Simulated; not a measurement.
# What PBE and CCSD(T) cost for C2H3S2

C2H3S2 (SMILES c1c[sH+]s1) has 7 atoms, and is taken here with a charge of +1 and with spin multiplicity 1. A run at the CCSD(T)/def2-TZVPP level (188 basis functions) needed 62 s, on 2 threads of an Arm Neoverse V1. Every run below took under five minutes.

Neighbour distances include: S–S 2.10 Å, C–S 1.76 to 1.77 Å, C–C 1.33 Å, S–H 1.36 Å. Single points, computed with an electronic-structure code. Settings: def2-TZVPP (188 functions). Each one ran with 2 threads of an Arm Neoverse V1.
- PBE-D4: 2.9 s; energy −873.67778 hartree
- r²SCAN-D4: 6.0 s; energy −874.00698 hartree
- B3LYP-D4: 6.0 s; energy −874.14916 hartree
- PBE0-D4: 3.8 s; energy −873.74237 hartree, HOMO–LUMO gap 4.67 eV
- ωB97M-V: 14 s; energy −874.03155 hartree
- CCSD(T) (12 frozen orbitals): 62 s; energy −872.98763 hartree, correlation energy −0.72451 hartree

At the same numerical settings on the same kind of machine, r²SCAN-D4 took about 2.1 times as long as PBE-D4, ωB97M-V about 4.7 times and CCSD(T) about 22 times.

The CCSD(T) run was launched with `dft run in.yaml --threads 2 --pin off --events-out ev --progress --plain --max-ram 4352MiB`.

Times are wall-clock times, each measured once on a shared host, where other jobs can slow it. The program was a development build of December 2026, and later builds may differ in speed. Unless noted, its times include a search for a lower state from other starts. Results belong to these settings; their convergence is not shown here.
